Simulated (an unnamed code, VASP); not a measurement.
# What r²SCAN cost for BaHCl

The system is a crystal of composition BaHCl. A relaxation of cell and atoms at the r²SCAN+rVV10 level (6 atoms, 6×6×4 k mesh) took 50 min in VASP, with 1 MPI rank on an Intel Xeon.

Starting cell: 6 atoms, space group P4/nmm, edges of 4.834, 4.840 and 6.655 Å, angles of 90°, 25.95 Å³ per atom. Relaxation of cell and atoms, run with VASP 6.6.1. Settings: plane waves to 550 eV with PAW (Ba_sv, Cl, H); a 6×6×4 k mesh; no spin polarisation. r²SCAN+rVV10 took 50 min with 1 MPI rank on an Intel Xeon. Result: relaxed volume 27.09 Å³/atom, gap 3.27 eV.

The time of r²SCAN+rVV10 includes a first relaxation with PBE, which took 9.3 min.

Starting cell: 6 atoms, space group P1, edges of 4.830, 4.803 and 6.712 Å, angles of 89.6°, 90.4° and 90.3°, 25.95 Å³ per atom. Relaxation of cell and atoms, run with the unnamed code. Further output: fields on a grid. Settings: plane waves to 420 eV with PAW; a 4×4×4 k mesh; no spin polarisation; PBEsol. Result: relaxed volume 25.92 Å³/atom, gap 2.90 eV.

Each step of the r²SCAN+rVV10 run was launched with `mpirun -np 1 vasp_std > vasp.out`.

Times are wall-clock times, each measured once on a host shared with other jobs, which makes it rough. Gaps are read on the k mesh, which can miss the band edges. Results belong to these settings; their convergence is not shown here.
